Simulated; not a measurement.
The cost of calculations on AlSnSiH7

AlSnSiH7 (SMILES [AlH2][SnH2][SiH3]) has 10 atoms, and is taken here as neutral and with spin multiplicity 1. A run at the CCSD(T)/def2-TZVPP level (232 basis functions) took 2.5 min, on 2 threads of an Arm Neoverse V1.

Neighbour distances include: Sn–Si 2.56 Å, Al–Sn 2.66 Å, Sn–H 1.72 Å, Si–H 1.49 Å. Single points, computed with an electronic-structure code. Settings: core potential. Each run used 2 threads of an Arm Neoverse V1.

Method     Basis                       Energy (hartree)  Correlation energy (hartree)  HOMO–LUMO gap (eV)  Dipole (D)  Wall time  Notes
BLYP-D4    def2-TZVPP (232 functions)  −750.36064        –                             3.24                –           3.5 s
revPBE-D4  def2-TZVPP (232 functions)  −750.36671        –                             3.33                –           3.1 s
B97M-V     def2-TZVPP (232 functions)  −750.29339        –                             3.63                –           15 s
r²SCAN-D4  def2-TZVPP (232 functions)  −750.43993        –                             3.75                0.57        8.0 s      also forces
BHLYP-D4   def2-TZVPP (232 functions)  −750.35771        –                             6.60                –           4.7 s
HSE06-D4   def2-TZVPP (232 functions)  −750.16986        –                             4.23                –           4.9 s
PBE0-D4    def2-TZVPP (232 functions)  −750.18574        –                             4.98                –           4.4 s
B2PLYP     def2-TZVPP (232 functions)  −749.95811        –                             –                   –           8.5 s      14 frozen orbitals
MP2        def2-QZVPP (432 functions)  −749.06547        −0.77619                      –                   –           28 s       14 frozen orbitals
RPA@PBE    def2-TZVPP (232 functions)  −749.17349        −0.95493                      –                   –           9.0 s      14 frozen orbitals
CCSD(T)    def2-TZVPP (232 functions)  −748.88416        −0.61247                      –                   –           2.5 min    14 frozen orbitals

With matching settings and hardware, B2PLYP/def2-TZVPP took about 2.5 times as long as BLYP-D4/def2-TZVPP, RPA@PBE/def2-TZVPP about 2.6 times and CCSD(T)/def2-TZVPP about 44 times. No ratio to BLYP-D4/def2-TZVPP is drawn for r²SCAN-D4/def2-TZVPP or MP2/def2-QZVPP, since the runs differ in settings.

The CCSD(T)/def2-TZVPP run was launched with:
    dft run in.yaml --threads 2 --pin off --events-out ev --progress --plain --max-ram 4352MiB

Each time is the wall time of a single run on a shared host, where other jobs can slow it. The times of the program are those of a development build of December 2026. Unless noted, its times include a search for a lower state from other starts. The results hold for the settings shown, and need not be converged.
